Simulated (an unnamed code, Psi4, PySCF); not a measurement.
How long does CCSD(T) take for SnBr4?

SnBr4 (SMILES [Br][Sn]([Br])([Br])[Br]) has 5 atoms, and is taken here as neutral and with spin multiplicity 1. A run at the CCSD(T)/def2-TZVPP level (242 basis functions) needed 13 s in the unnamed code, on one NVIDIA H100 GPU and 2 threads of an AMD EPYC 7R13 (Zen 3).

Neighbour distances: Sn–Br 2.45 Å. Single points, run with the unnamed code. Settings: core potential.

Method     Basis                       Energy (hartree)  Correlation energy (hartree)  HOMO–LUMO gap (eV)  Wall time  Hardware                                            Notes
BLYP-D4    def2-TZVPP (242 functions)  −10511.18691      –                             3.27                7.5 s      2 threads, AMD EPYC 7R13 (Zen 3)
revPBE-D4  def2-TZVPP (242 functions)  −10510.29682      –                             3.43                7.0 s      2 threads, AMD EPYC 7R13 (Zen 3)
B97M-V     def2-TZVPP (242 functions)  −10509.27510      –                             4.10                24 s       2 threads, AMD EPYC 7R13 (Zen 3)
r²SCAN-D4  def2-TZVPP (242 functions)  −10511.15221      –                             3.85                16 s       2 threads, AMD EPYC 7R13 (Zen 3)                    also forces
HSE06-D4   def2-TZVPP (242 functions)  −10509.96805      –                             4.72                16 s       2 threads, AMD EPYC 7R13 (Zen 3)
PBE0-D4    def2-TZVPP (242 functions)  −10509.95130      –                             5.48                14 s       2 threads, AMD EPYC 7R13 (Zen 3)
ωB97X-V    def2-TZVPP (242 functions)  −10510.16202      –                             9.84                32 s       2 threads, AMD EPYC 7R13 (Zen 3)
PBE-QIDH   def2-TZVPP (242 functions)  −10508.51210      –                             –                   25 s       2 threads, AMD EPYC 7R13 (Zen 3)                    40 frozen orbitals
MP2        def2-QZVPP (438 functions)  −10506.31496      −2.88688                      –                   9.5 s      1 × NVIDIA H100 + 2 threads, AMD EPYC 7R13 (Zen 3)  40 frozen orbitals
RPA@PBE    def2-TZVPP (242 functions)  −10505.15748      −2.01465                      –                   13 s       2 threads, AMD EPYC 7R13 (Zen 3)                    40 frozen orbitals
CCSD(T)    def2-TZVPP (242 functions)  −10504.67800      −1.45040                      –                   13 s       1 × NVIDIA H100 + 2 threads, AMD EPYC 7R13 (Zen 3)  40 frozen orbitals

No ratio to BLYP-D4/def2-TZVPP is drawn for the higher levels, because of different hardware or settings or possibly different loads on the hosts.

Neighbour distances: Sn–Br 2.45 Å. Single points, run with Psi4 1.11. Settings: def2-SVP (154 functions); core potential.

Method     Energy (hartree)  Correlation energy (hartree)  HOMO–LUMO gap (eV)  Hardware                         Notes
PBE        −10508.31100      –                             3.34                1 thread, AMD EPYC 7R43 (Zen 3)
r²SCAN     −10509.91565      –                             3.78                1 thread, AMD EPYC 7R43 (Zen 3)  also forces
HF         −10501.94987      –                             12.04               1 thread, AMD EPYC 7R43 (Zen 3)  also forces
CAM-B3LYP  −10510.33380      –                             7.71                1 thread, AMD EPYC 7R43 (Zen 3)  also forces
B2PLYP     −10507.99296      –                             –                   1 thread, AMD EPYC 7R32 (Zen 2)  40 frozen orbitals; density fitting for correlation
MP2        −10502.96601      −1.01614                      –                   1 thread, AMD EPYC 7R43 (Zen 3)  40 frozen orbitals
MP3        −10502.96148      −1.01162                      –                   1 thread, AMD EPYC 7R32 (Zen 2)  40 frozen orbitals; density fitting for correlation

Another geometry was used too. Neighbour distances: Sn–Br 2.47 Å. Single points, run with PySCF 2.14.0. Settings: def2-TZVPP (242 functions); density fitting; core potential. Each one ran with 2 threads of an Arm Neoverse V1.

Method     Energy (hartree)  HOMO–LUMO gap (eV)  Notes
PBE-D4     −10509.58627      3.17
r²SCAN-D4  −10511.15150      3.62
PBE0-D4    −10509.95064      5.24
B2PLYP     −10509.38259      –                   40 frozen orbitals

The CCSD(T)/def2-TZVPP run was launched with:
    dft run in.yaml --threads 2 --pin off --events-out ev --progress --plain --max-ram 22528MiB --backend cuda --devices 0, --max-vram 18GiB

Times are wall-clock times, each measured once on a shared host, where other jobs can slow it. Other jobs may have used the GPU too. The times of the unnamed code are those of a development build of December 2026. Unless noted, its times include a search for a lower state from other starts. Results belong to these settings; their convergence is not shown here.
